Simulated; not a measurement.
IrB at 2 levels of theory: results, times and hardware

The system is a crystal of composition IrB. A relaxation of cell and atoms at the r²SCAN level (2 atoms, 6×6×6 k mesh) took 8.0 s, on 1 thread of an Arm Neoverse V2. Every run below took under ten seconds.

Starting cell: 2 atoms, space group F-43m, edges of 3.188 Å, angles of 60°, 11.46 Å³ per atom. Relaxations of cell and atoms, computed with an electronic-structure code. Settings: a 6×6×6 k mesh; no spin polarisation.

Method  Basis        Relaxed volume (Å³/atom)  Gap (eV)  Wall time  Hardware
PBE     PAW, 420 eV  13.13                     0.61      4.0 s      1 thread, Intel Xeon Platinum 8488C (Sapphire Rapids)
r²SCAN  PAW, 500 eV  12.94                     0.58      8.0 s      1 thread, Arm Neoverse V2

No cost ratio is given, since the runs differ in hardware and settings.

The r²SCAN run was launched with:
    dft run input.yaml --threads 1 --pin off --max-ram 3072MiB --backend cpu --events-out ev --progress --plain --runs-dir out

Times are wall-clock times, each measured once on a host shared with other jobs, which makes it rough. The program was a development build of December 2026, and later builds may differ in speed. Gaps are read on the k mesh, which can miss the band edges. The results hold for the settings shown, and need not be converged.
